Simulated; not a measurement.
# What PBE and r²SCAN cost for W3Re

The system is a crystal of composition W3Re. A relaxation of cell and atoms at the r²SCAN level (4 atoms, 12×12×12 k mesh) needed 76 s, on 1 thread of a virtual AMD Turin (Zen 5). Every run below took under five minutes.

Starting cell: 4 atoms, space group Pm-3m, edges of 3.972 Å, angles of 90°, 15.67 Å³ per atom. Relaxations of cell and atoms, run with an electronic-structure code. Settings: no spin polarisation.
- PBE (plane waves to 420 eV with PAW; 4×4×4 mesh): 7.4 s on 1 thread of an Intel Xeon Platinum 8375C (Ice Lake); relaxed volume 16.06 Å³/atom, no gap
- r²SCAN (plane waves to 500 eV with PAW; 12×12×12 mesh): 76 s on 1 thread of a virtual AMD Turin (Zen 5); relaxed volume 15.79 Å³/atom, no gap

No ratio is drawn from the two times, since the runs differ in hardware and settings.

The r²SCAN run was launched with `dft run input.yaml --threads 1 --pin off --max-ram 3072MiB --backend cpu --events-out ev --progress --plain --runs-dir out`.

Times are wall-clock times, each measured once on a host shared with other jobs, which makes it rough. The program was a development build of December 2026, and later builds may differ in speed. Results belong to these settings; their convergence is not shown here.
